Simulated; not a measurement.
How long does CCSD(T) take for CH9F3OSi2?

CH9F3OSi2 has 16 atoms, and is taken here as neutral and with spin multiplicity 1. A run at the CCSD(T)/def2-TZVPP level (365 basis functions) needed 12 s, on one NVIDIA H100 GPU and 4 threads of an AMD EPYC 7R13 (Zen 3). Every run below took under a minute.

Neighbour distances include: Si–F 1.58 Å, Si–O 1.64 Å, Si–C 1.82 Å, Si–H 1.48 to 1.49 Å. No bond of normal length joins CH4F2OSi, SiH4 and HF, which come within 1.68 Å. The geometry need not be a minimum. Single points, computed with an electronic-structure code.

Method     Basis                       Energy (hartree)  Correlation energy (hartree)  HOMO–LUMO gap (eV)  Wall time  Hardware                                            Notes
LDA        def2-TZVPP (365 functions)  −992.47783        –                             –                   1.7 s      1 × NVIDIA H100 + 4 threads, AMD EPYC 7R13 (Zen 3)
PBE-D4     def2-TZVPP (365 functions)  −996.94663        –                             –                   1.9 s      1 × NVIDIA H100 + 4 threads, AMD EPYC 7R13 (Zen 3)
B97M-V     def2-TZVPP (365 functions)  −997.39808        –                             –                   2.8 s      1 × NVIDIA H100 + 4 threads, AMD EPYC 7R13 (Zen 3)
r²SCAN-D4  def2-TZVPP (365 functions)  −997.44125        –                             –                   2.2 s      1 × NVIDIA H100 + 4 threads, AMD EPYC 7R13 (Zen 3)
HF         STO-3G (52 functions)       −981.83472        –                             –                   0.50 s     4 threads, AMD EPYC 7R13 (Zen 3)
B3LYP-D4   def2-TZVPP (365 functions)  −997.74978        –                             –                   3.6 s      1 × NVIDIA H100 + 4 threads, AMD EPYC 7R13 (Zen 3)
PBE0-D4    def2-TZVPP (365 functions)  −997.01739        –                             9.63                2.3 s      1 × NVIDIA H100 + 4 threads, AMD EPYC 7R13 (Zen 3)
ωB97M-V    def2-TZVPP (365 functions)  −997.50254        –                             –                   4.9 s      1 × NVIDIA H100 + 4 threads, AMD EPYC 7R13 (Zen 3)
B2PLYP     def2-TZVPP (365 functions)  −997.19227        –                             –                   4.2 s      1 × NVIDIA H100 + 4 threads, AMD EPYC 7R13 (Zen 3)  15 frozen orbitals
MP2        def2-QZVPP (695 functions)  −996.19870        −1.57894                      –                   4.5 s      1 × NVIDIA H100 + 4 threads, AMD EPYC 7R13 (Zen 3)  15 frozen orbitals
RPA@PBE    def2-TZVPP (365 functions)  −996.80630        −2.31679                      –                   4.0 s      1 × NVIDIA H100 + 4 threads, AMD EPYC 7R13 (Zen 3)  15 frozen orbitals
CCSD(T)    def2-TZVPP (365 functions)  −996.12950        −1.54835                      –                   12 s       1 × NVIDIA H100 + 4 threads, AMD EPYC 7R13 (Zen 3)  15 frozen orbitals

No ratio to PBE-D4/def2-TZVPP is drawn for the higher levels, because of different settings or a GPU on a shared host.

The CCSD(T)/def2-TZVPP run was launched with:
    dft run in.yaml --threads 4 --pin off --events-out ev --progress --plain --max-ram 46080MiB --backend cuda --devices 0, --max-vram 37GiB

Each time is the wall time of a single run on a shared host, where other jobs can slow it. Other jobs may have used the GPU too. The times of the program are those of a development build of December 2026. Unless noted, its times include a search for a lower state from other starts. The results hold for the settings shown, and need not be converged.
